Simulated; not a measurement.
Timings for C20H12F6: PBE, PBE0 and more

C20H12F6 (SMILES FC(F)(F)c1ccc(-c2ccc(-c3ccc(C(F)(F)F)cc3)cc2)cc1) has 38 atoms, and is taken here as neutral and with spin multiplicity 1. A run at the PBE0-D4/def2-TZVP level (878 basis functions) took 15 s, on one NVIDIA H100 GPU and 2 threads of an AMD EPYC 7R13 (Zen 3), building on an earlier run.

Neighbour distances: C–F 1.34 to 1.35 Å, C–C 1.39 to 1.50 Å, C–H 1.09 Å. Single points, run with an electronic-structure code. Settings: def2-TZVP (878 functions); no search from other starts; density fitting; started from an earlier run. Each one ran with one NVIDIA H100 GPU and 2 threads of an AMD EPYC 7R13 (Zen 3).

Method     Energy (hartree)  HOMO–LUMO gap (eV)  Dipole (D)  Wall time  Notes
PBE-D4     −1367.51659       3.24                –           13 s
r²SCAN-D4  −1368.34715       3.48                0.17        15 s       also forces
PBE0-D4    −1367.56753       4.84                –           15 s

No ratio to PBE-D4 is drawn for r²SCAN-D4 or PBE0-D4, because of different settings or a start from an earlier run.

The PBE0-D4 run was launched with:
    dft run in.yaml --threads 2 --pin off --events-out ev --progress --plain --max-ram 32768MiB --backend cuda --devices 0, --max-vram 18GiB

Times are wall-clock times, each measured once on a shared host, where other jobs can slow it. Other jobs may have used the GPU too. The times of the program are those of a development build of December 2026. The results hold for the settings shown, and need not be converged.
